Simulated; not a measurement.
What r²SCAN and CCSD(T) cost for C4H8S2

C4H8S2 (SMILES CCC(=S)SC) has 14 atoms, and is taken here as neutral and with spin multiplicity 1. A run at the CCSD(T)/def2-SVP level (132 basis functions) finished in 16 s, on 4 threads of an Arm Neoverse V1. Every run below took under a minute.

Neighbour distances: C–S 1.64 to 1.81 Å, C–C 1.52 to 1.53 Å, C–H 1.10 Å. Single points, computed with an electronic-structure code. Hardware for each run: 4 threads of an Arm Neoverse V1.

Method   Basis                       Energy (hartree)  Correlation energy (hartree)  Wall time  Notes
MP2      def2-TZVPP (320 functions)  −952.29814        −1.03936                      8.4 s      14 frozen orbitals
CCSD(T)  def2-SVP (132 functions)    −951.73998        −0.93058                      16 s       14 frozen orbitals

No cost ratio is given, since the runs differ in settings.

Another geometry was used too. Neighbour distances: C–S 1.63 to 1.81 Å, C–C 1.49 to 1.53 Å, C–H 1.08 to 1.09 Å. Single point, computed with an electronic-structure code. Settings: def2-SVP (132 functions); no search from other starts. r²SCAN-D4 took 1.9 s on 4 threads of an Arm Neoverse V1. Result: energy −953.10922 hartree.

The CCSD(T)/def2-SVP run was launched with:
    dft run input.yaml --threads 4 --pin off --max-ram 7830MiB --events-out events.jsonl --progress --plain --runs-dir runs

Each time is the wall time of a single run on a host shared with other jobs, which makes it rough. The program was a development build of December 2026, and later builds may differ in speed. Unless noted, its times include a search for a lower state from other starts. The results hold for the settings shown, and need not be converged.
